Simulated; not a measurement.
# Timings for Al2H2SeO: r²SCAN, CCSD(T) and more

Al2H2SeO has 6 atoms, and is taken here as neutral and with spin multiplicity 1. A run at the CCSD(T)/def2-TZVP level (165 basis functions) needed 15 s, on 2 threads of an Arm Neoverse V2. Every run below took under a minute.

Neighbour distances: Al–Se 2.36 Å, Al–Al 2.62 Å, Al–O 1.74 Å, Al–H 1.56 Å. Single points, computed with an electronic-structure code. Each run used 2 threads of an Arm Neoverse V2.

| Method | Basis | Energy (hartree) | Correlation energy (hartree) | HOMO–LUMO gap (eV) | Dipole (D) | Wall time | Notes |
| --- | --- | --- | --- | --- | --- | --- | --- |
| PBE0 | def2-TZVPD (201 functions) | −2962.47171 | – | 6.04 | 0.46 | 7.5 s | also forces |
| CCSD(T) | def2-TZVP (165 functions) | −2960.62476 | −0.68334 | – | – | 15 s | 20 frozen orbitals |

No ratio is drawn from the two times, since the runs differ in settings.

Another geometry was used too. Neighbour distances: Al–Se 2.38 Å, Al–Al 2.65 Å, Al–O 1.70 Å, Al–H 1.51 Å. Single point, run with an electronic-structure code. Settings: def2-SVP (92 functions); no search from other starts. r²SCAN-D4 took 1.3 s on 2 threads of an Arm Neoverse V2. Result: energy −2962.40650 hartree.

The CCSD(T)/def2-TZVP run was launched with `dft run input.yaml --threads 2 --pin off --max-ram 4350MiB --events-out events.jsonl --progress --plain --runs-dir runs`.

Times are wall-clock times, each measured once on a host shared with other jobs, which makes it rough. The times of the program are those of a development build of December 2026. Unless noted, its times include a search for a lower state from other starts. The results hold for the settings shown, and need not be converged.
